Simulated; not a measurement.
# How long does r²SCAN take for LuCuAl?

The system is a crystal of composition LuCuAl. A relaxation of cell and atoms at the r²SCAN level (6 atoms, 8×8×8 k mesh) took 18 s, on 8 threads of an AMD EPYC 9R45 (Zen 5). Every run below took under a minute.

Starting cell: 6 atoms, space group Imma, edges of 5.272 Å, angles of 119.4°, 118.8° and 91.6°, 17.50 Å³ per atom. Relaxations of cell and atoms, run with an electronic-structure code. Settings: an 8×8×8 k mesh; no spin polarisation.

| Method | Basis | Relaxed volume (Å³/atom) | Gap (eV) | Wall time | Hardware | Notes |
| --- | --- | --- | --- | --- | --- | --- |
| PBE | PAW, 420 eV | 17.76 | none | 37 s | 8 threads, Arm Neoverse V1 | also fields on a grid |
| PBEsol | PAW, 420 eV | 17.02 | none | 33 s | 8 threads, Intel Xeon Platinum 8488C (Sapphire Rapids) | also fields on a grid |
| r²SCAN | PAW, 500 eV | 17.32 | none | 18 s | 8 threads, AMD EPYC 9R45 (Zen 5) |  |

No ratio to PBE is drawn for r²SCAN, since the runs differ in hardware and settings.

The r²SCAN run was launched with `dft run input.yaml --threads 8 --pin off --max-ram 14336MiB --backend cpu --events-out ev --progress --plain --runs-dir out`.

Each time is the wall time of a single run on a shared host, where other jobs can slow it. The program was a development build of December 2026, and later builds may differ in speed. Results belong to these settings; their convergence is not shown here.
